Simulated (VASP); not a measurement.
# Timings for NaTaO2: PBE, HSE06 and more

The system is a crystal of composition NaTaO2. A run at the HSE06 level (8 atoms, 8×8×2 k mesh) took 37 min in VASP, with 4 MPI ranks on an Intel Xeon 6975P-C (Granite Rapids).

Cell: 8 atoms, space group P6_3/mmc, edges of 2.968, 2.968 and 11.724 Å, angles of 90°, 90° and 120°, 11.18 Å³ per atom. Single points with forces and stress, computed with VASP 6.6.1. Settings: plane waves to 520 eV with PAW (Na_pv, O, Ta_pv); no spin polarisation.
- PBE (8×8×2 mesh): 11 s with 4 MPI ranks on an Intel Xeon 6975P-C (Granite Rapids); gap 1.31 eV, pressure 0.0 GPa, largest force 0.005 eV/Å
- r²SCAN (10×10×2 mesh): 2.6 min with 4 MPI ranks on an AMD EPYC 7R13 (Zen 3); gap 1.71 eV, pressure −5.1 GPa, largest force 0.082 eV/Å
- HSE06 (8×8×2 mesh; PRECFOCK = Fast): 37 min with 4 MPI ranks on an Intel Xeon 6975P-C (Granite Rapids); gap 2.23 eV, pressure −6.8 GPa, largest force 0.425 eV/Å

No ratio to PBE is drawn for r²SCAN or HSE06, since the runs differ in hardware or settings. The gap is 0.92 eV wider with HSE06 than with PBE. The time of HSE06 includes a first step with PBE, which took 9.4 s.

Each step of the HSE06 run was launched with `mpirun -np 4 vasp_std > vasp.out`.

Each time is the wall time of a single run on a host shared with other jobs, which makes it rough. Gaps are read on the k mesh, which can miss the band edges. The results hold for the settings shown, and need not be converged.
